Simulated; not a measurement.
# C3H3LiSi: results and run times by method

C3H3LiSi has 8 atoms, and is taken here as neutral and with spin multiplicity 1. A run at the r²SCAN-D4/def2-SVP level (84 basis functions) finished in 1.3 s, on 2 threads of an Arm Neoverse V2. Every run below took under ten seconds.

Neighbour distances include: Si–C 1.73 Å, C–C 1.29 to 1.30 Å, Li–C 1.89 to 2.27 Å, Si–H 1.46 to 1.47 Å. Single points, computed with an electronic-structure code. Hardware for each run: 2 threads of an Arm Neoverse V2.

| Method | Basis | Energy (hartree) | Wall time | Notes |
| --- | --- | --- | --- | --- |
| r²SCAN-D4 | def2-SVP (84 functions) | −412.73124 | 1.3 s | no search from other starts |
| HF | STO-3G (32 functions) | −406.67117 | 0.10 s |  |

No cost ratio is given, since the runs differ in settings.

The r²SCAN-D4/def2-SVP run was launched with `dft run input.yaml --threads 2 --pin off --max-ram 4350MiB --events-out events.jsonl --progress --plain --runs-dir runs`.

Times are wall-clock times, each measured once on a shared host, where other jobs can slow it. The times of the program are those of a development build of December 2026. Unless noted, its times include a search for a lower state from other starts. Results belong to these settings; their convergence is not shown here.
